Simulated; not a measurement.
# C2H10SSi: results and run times by method

C2H10SSi has 14 atoms, and is taken here as neutral and with spin multiplicity 1. A run at the CCSD(T)/def2-TZVPP level (286 basis functions) needed 91 s, on 8 threads of an Arm Neoverse V2. Every run below took under five minutes.

Neighbour distances include: Si–S 2.60 Å, Si–C 1.86 to 2.16 Å, S–H 1.34 Å, Si–H 1.48 to 1.51 Å. The geometry comes from a search for a transition state. Single points, run with an electronic-structure code. Each run used 8 threads of an Arm Neoverse V2.

| Method | Basis | Energy (hartree) | Correlation energy (hartree) | HOMO–LUMO gap (eV) | Wall time | Notes |
| --- | --- | --- | --- | --- | --- | --- |
| BLYP-D4 | def2-TZVPP (286 functions) | −769.84792 | – | – | 1.4 s |  |
| PBE-D4 | def2-TZVPP (286 functions) | −769.46224 | – | – | 1.2 s |  |
| B97M-V | def2-TZVPP (286 functions) | −769.72302 | – | – | 5.5 s |  |
| r²SCAN-D4 | def2-TZVPP (286 functions) | −769.79415 | – | – | 2.5 s |  |
| HF | STO-3G (38 functions) | −759.19625 | – | – | 0.10 s |  |
| B3LYP-D4 | def2-TZVPP (286 functions) | −769.96184 | – | – | 1.6 s |  |
| PBE0-D4 | def2-TZVPP (286 functions) | −769.53944 | – | 6.20 | 1.9 s |  |
| ωB97M-V | def2-TZVPP (286 functions) | −769.77869 | – | – | 4.7 s |  |
| PBE-QIDH | def2-TZVPP (286 functions) | −769.34798 | – | – | 3.3 s | 12 frozen orbitals |
| MP2 | def2-QZVPP (554 functions) | −768.76884 | −0.77078 | – | 15 s | 12 frozen orbitals |
| RPA@PBE | def2-TZVPP (286 functions) | −769.19106 | −1.27147 | – | 3.1 s | 12 frozen orbitals |
| CCSD(T) | def2-TZVPP (286 functions) | −768.78903 | −0.81580 | – | 91 s | 12 frozen orbitals |

On like hardware and at like settings, PBE-QIDH/def2-TZVPP took about 2.6 times as long as PBE-D4/def2-TZVPP, RPA@PBE/def2-TZVPP about 2.4 times and CCSD(T)/def2-TZVPP about 72 times. No ratio to PBE-D4/def2-TZVPP is drawn for MP2/def2-QZVPP, since the runs differ in settings.

The CCSD(T)/def2-TZVPP run was launched with `dft run in.yaml --threads 8 --pin off --events-out ev --progress --plain --max-ram 19148MiB`.

Each time is the wall time of a single run on a host shared with other jobs, which makes it rough. The times of the program are those of a development build of December 2026. Unless noted, its times include a search for a lower state from other starts. Results belong to these settings; their convergence is not shown here.
